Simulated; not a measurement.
B3F2: results and run times by method

B3F2 has 5 atoms, and is taken here with a charge of −1 and with spin multiplicity 3, which need not be its ground state. A run at the PBE0-D4/def2-TZVPD level (191 basis functions) needed 30 s, on 4 threads of an Arm Neoverse V1. Every run below took under a minute.

Neighbour distances: B–F 1.29 Å, B–B 1.52 Å. Single points, computed with an electronic-structure code. Settings: def2-TZVPD (191 functions); unrestricted; no search from other starts. Each one ran with 4 threads of an Arm Neoverse V1.

Method     Energy (hartree)  Wall time  Notes
PBE-D4     −274.00929        43 s       started from an earlier run
r²SCAN-D4  −274.18110        14 s       started from an earlier run
PBE0-D4    −274.01336        30 s

No ratio to PBE-D4 is drawn for r²SCAN-D4 or PBE0-D4, because of different settings or a start from an earlier run. The highest filled level lies above zero in at least one run, where the extra charge is then held only by the finite basis.

The PBE0-D4 run was launched with:
    dft run in.yaml --threads 4 --pin off --events-out ev --progress --plain --max-ram 3916MiB

Each time is the wall time of a single run on a shared host, where other jobs can slow it. The program was a development build of December 2026, and later builds may differ in speed. Results belong to these settings; their convergence is not shown here.
